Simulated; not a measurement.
# LaAl2N3: results and run times by method

The system is a crystal of composition LaAl2N3. A run at the r²SCAN level (6 atoms, 10×10×10 k mesh) needed 12 s, on 2 threads of an Arm Neoverse V2.

Cell: 6 atoms, space group I4/mmm, edges of 6.880 Å, angles of 150.9°, 150.9° and 41.6°, 12.77 Å³ per atom. Single points with forces, stress and bands on a path, run with an electronic-structure code. Settings: a 10×10×10 k mesh; no spin polarisation. Hardware for each run: 2 threads of an Arm Neoverse V2.

| Method | Basis | Gap (eV) | Pressure (GPa) | Largest force (eV/Å) | Wall time |
| --- | --- | --- | --- | --- | --- |
| PBE | PAW, 420 eV | 0.10 | 2.4 | 0.217 | 4.9 s |
| r²SCAN | PAW, 500 eV | 0.56 | 0.0 | 0.000 | 12 s |

No ratio is drawn from the two times, since the runs differ in settings.

The r²SCAN run was launched with `dft run input.yaml --threads 2 --pin off --max-ram 3686MiB --backend cpu --events-out ev --progress --plain --runs-dir out`.

Times are wall-clock times, each measured once on a shared host, where other jobs can slow it. The program was a development build of December 2026, and later builds may differ in speed. Gaps are read on the k mesh, which can miss the band edges. Results belong to these settings; their convergence is not shown here.
